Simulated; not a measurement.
# C2H9BOSi: results and run times by method

C2H9BOSi (SMILES [BH2-]1C[SiH2]C[OH+]1) has 14 atoms, and is taken here as neutral and with spin multiplicity 1. A run at the CCSD(T)/def2-SVP level (119 basis functions) took 30 s, on 2 threads of an AMD EPYC (Zen 3).

Neighbour distances include: Si–C 1.87 to 1.94 Å, C–O 1.47 Å, B–O 1.70 Å, B–C 1.63 Å. Single points, run with an electronic-structure code. Each run used 2 threads of an AMD EPYC (Zen 3).
- MP2 (def2-TZVPP, 292 functions; 9 frozen orbitals): 22 s; energy −470.35062 hartree, correlation energy −0.83538 hartree
- CCSD(T) (def2-SVP, 119 functions; 9 frozen orbitals): 30 s; energy −469.96330 hartree, correlation energy −0.75677 hartree

No cost ratio is given, since the runs differ in settings.

Another geometry was used too. Neighbour distances include: Si–C 1.89 to 1.93 Å, C–O 1.44 Å, B–O 1.66 Å, B–C 1.65 Å. Single point, run with an electronic-structure code. Settings: def2-SVP (119 functions); no search from other starts. r²SCAN-D4 took 5.1 s on 2 threads of an AMD EPYC (Zen 3). Result: energy −470.81358 hartree, HOMO–LUMO gap 6.64 eV.

The CCSD(T)/def2-SVP run was launched with `dft run input.yaml --threads 2 --pin off --max-ram 5220MiB --events-out events.jsonl --progress --plain --runs-dir runs`.

Each time is the wall time of a single run on a host shared with other jobs, which makes it rough. The times of the program are those of a development build of December 2026. Unless noted, its times include a search for a lower state from other starts. Results belong to these settings; their convergence is not shown here.
